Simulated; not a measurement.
# What PBE and r²SCAN cost for Al26GeN27

The system is a supercell of composition Al26GeN27 with a charge of +1 per cell. A run at the r²SCAN level (54 atoms, 3×3×3 k mesh) needed 1.9 min, on 1 thread of an Arm Neoverse V1. Every run below took under five minutes.

Starting cell: 54 atoms, edges of 8.354 Å, angles of 60°, 7.63 Å³ per atom. Relaxation of the atoms, computed with an electronic-structure code. Further output: populations, fields on a grid and field gradients. Settings: plane waves to 420 eV with PAW; a 3×3×3 k mesh; no spin polarisation. PBE took 2.2 min on 1 thread of an Arm Neoverse V1. Result: gap 3.76 eV.

Cell: 54 atoms, edges of 8.354 Å, angles of 60°, 7.63 Å³ per atom. Its atoms' positions may differ from those above. Single point with forces, stress, populations, fields on a grid and field gradients, run with an electronic-structure code. Settings: plane waves to 500 eV with PAW; a 3×3×3 k mesh; no spin polarisation. r²SCAN took 1.9 min on 1 thread of an Arm Neoverse V1. Result: gap 4.37 eV, largest force 0.167 eV/Å.

The r²SCAN run was launched with `dft run input.yaml --threads 1 --pin off --max-ram 3072MiB --backend cpu --events-out ev --progress --plain --runs-dir out`.

Each time is the wall time of a single run on a host shared with other jobs, which makes it rough. The program was a development build of December 2026, and later builds may differ in speed. Gaps lie between the cell's highest filled and lowest empty level on the k mesh. Results belong to these settings; their convergence is not shown here.
